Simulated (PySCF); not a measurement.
# C12H12N2O2 at 3 levels of theory: results, times and hardware

C12H12N2O2 (SMILES OCc1ccnc(-c2cc(CO)ccn2)c1) has 28 atoms, and is taken here as neutral and with spin multiplicity 1. An NMR calculation at the B3LYP/pcSseg-1 level (332 basis functions) finished in 7.3 min in PySCF, on 1 thread of an Intel Xeon Platinum 8259CL (Cascade Lake). Every run below took under ten minutes.

Neighbour distances include: C–O 1.41 Å, C–N 1.32 to 1.33 Å, C–C 1.39 to 1.51 Å, O–H 0.96 Å. NMR calculations, computed with PySCF 2.14.0 (with in-house routines). Settings: pcSseg-1 (332 functions); density fitting. Each run used 1 thread of an Intel Xeon Platinum 8259CL (Cascade Lake).
- PBE: 9.7 min; mean C shielding 51.8 ppm, mean H shielding 25.56 ppm, HOMO–LUMO gap 3.39 eV
- B3LYP: 7.3 min; mean C shielding 48.8 ppm, mean H shielding 25.75 ppm, HOMO–LUMO gap 5.03 eV
- PBE0: 8.2 min; mean C shielding 54.7 ppm, mean H shielding 25.56 ppm, HOMO–LUMO gap 5.39 eV

No ratio to PBE is drawn for B3LYP or PBE0, because of possibly different loads on the hosts. A busy host probably lengthened the runs of PBE, B3LYP and PBE0.

Times are wall-clock times, each measured once on a shared host, where other jobs can slow it. The results hold for the settings shown, and need not be converged.
